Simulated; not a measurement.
# Lu2Pb2O7: results and run times by method

The system is a periodic cell of composition Lu2Pb2O7. A run at the r²SCAN level (22 atoms, 4×4×4 k mesh) needed 95 s, on 1 thread of an Arm Neoverse V1. Every run below took under five minutes.

Cell: 22 atoms, space group Fd-3m, edges of 7.528 Å, angles of 60°, 13.71 Å³ per atom. Single points with forces, stress, populations and field gradients, run with an electronic-structure code. Settings: a 4×4×4 k mesh; no spin polarisation. Each one ran with 1 thread of an Arm Neoverse V1.
- PBE (plane waves to 420 eV with PAW): 54 s; gap 0.87 eV, pressure 1.1 GPa, largest force 0.174 eV/Å
- r²SCAN (plane waves to 500 eV with PAW): 95 s; gap 1.19 eV, pressure −4.4 GPa, largest force 0.400 eV/Å

No ratio is drawn from the two times, since the runs differ in settings.

The r²SCAN run was launched with `dft run input.yaml --threads 1 --pin off --max-ram 2560MiB --backend cpu --events-out ev --progress --plain --runs-dir out`.

Times are wall-clock times, each measured once on a host shared with other jobs, which makes it rough. The times of the program are those of a development build of December 2026. Gaps are read on the k mesh, which can miss the band edges. The results hold for the settings shown, and need not be converged.
